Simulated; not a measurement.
# How long does B3LYP5 take for Hf2Si2?

Hf2Si2 has 4 atoms, and is taken here as neutral and with spin multiplicity 3, which need not be its ground state. A run at the B3LYP5/def2-mTZVP level (116 basis functions) finished in 6.0 s, on 4 threads of an Arm Neoverse V2. Every run below took under a minute.

Neighbour distances: Hf–Hf 2.81 Å, Hf–Si 2.52 Å, Si–Si 2.73 Å. Single point, run with an electronic-structure code. Settings: def2-mTZVP (116 functions); unrestricted; no search from other starts; core potential. B3LYP5 took 6.0 s on 4 threads of an Arm Neoverse V2. Result: energy −674.69547 hartree.

The starting geometry is the same as above. Geometry optimisation, computed with an electronic-structure code. Settings: def2-SVP (100 functions); unrestricted; no search from other starts; core potential. PBE-D4 took 14 s on 4 threads of an Arm Neoverse V2. Result: energy −674.44311 hartree, dipole 4.40 D.

The B3LYP5/def2-mTZVP run was launched with `dft run in.yaml --threads 4 --pin off --events-out ev --progress --plain --max-ram 3916MiB`.

Each time is the wall time of a single run on a shared host, where other jobs can slow it. The times of the program are those of a development build of December 2026. Results belong to these settings; their convergence is not shown here.
